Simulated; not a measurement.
# Ta23GaO59 at 3 levels of theory: results, times and hardware

The system is a supercell of composition Ta23GaO59. A run at the HSE06 level (83 atoms, 1×1×1 k mesh) needed 32 s, on one NVIDIA H100 GPU and 4 threads of an AMD EPYC 7R13 (Zen 3), building on an earlier run. Every run below took under a minute.

Cell: 83 atoms, edges of 13.272, 13.272 and 10.709 Å, angles of 90°, 90° and 50.9°, 17.63 Å³ per atom. Single points with forces, run with an electronic-structure code. Settings: a 1×1×1 k mesh; no spin polarisation. Each one ran with one NVIDIA H100 GPU and 4 threads of an AMD EPYC 7R13 (Zen 3).
- PBEsol (plane waves to 420 eV with PAW (an earlier set); started from an earlier run): 14 s; gap 3.00 eV, largest force 0.029 eV/Å
- r²SCAN (plane waves to 500 eV with PAW (an earlier set)): 5.2 s; gap 3.47 eV, largest force 0.137 eV/Å
- HSE06 (plane waves to 420 eV with PAW (an earlier set); started from an earlier run; also populations and analysis of states): 32 s; gap 4.51 eV, largest force 0.295 eV/Å

No ratio to PBEsol is drawn for r²SCAN or HSE06, since the runs differ in settings. From PBEsol to HSE06 the gap goes from 3.00 to 4.51 eV.

Each time is the wall time of a single run on a shared host, where other jobs can slow it. Other jobs may have used the GPU too. The times of the program are those of a development build of December 2026. Gaps lie between the cell's highest filled and lowest empty level on the k mesh. Results belong to these settings; their convergence is not shown here.
